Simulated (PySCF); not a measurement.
# How long does PBE0 take for C5H14SSi?

C5H14SSi (SMILES CC(C)(C)CS[SiH3]) has 21 atoms, and is taken here as neutral and with spin multiplicity 1. An NMR calculation at the PBE0/pcSseg-1 level (203 basis functions) needed 67 s in PySCF, on 1 thread of an Arm Neoverse N1. Every run below took under five minutes.

Neighbour distances include: Si–S 2.13 Å, C–S 1.84 Å, C–C 1.53 to 1.54 Å, Si–H 1.49 to 1.50 Å. NMR calculations, computed with PySCF 2.14.0 (with in-house routines). Settings: pcSseg-1 (203 functions); density fitting. Each one ran with 1 thread of an Arm Neoverse N1.
- PBE0 (continuum solvent, tetrahydrofuran): 67 s; mean C shielding 150.4 ppm, mean H shielding 29.27 ppm, HOMO–LUMO gap 7.28 eV
- WP04: 67 s; mean C shielding 137.1 ppm, mean H shielding 29.77 ppm, HOMO–LUMO gap 6.50 eV

No cost ratio is given, since the runs differ in settings.

Times are wall-clock times, each measured once on a shared host, where other jobs can slow it. The results hold for the settings shown, and need not be converged.
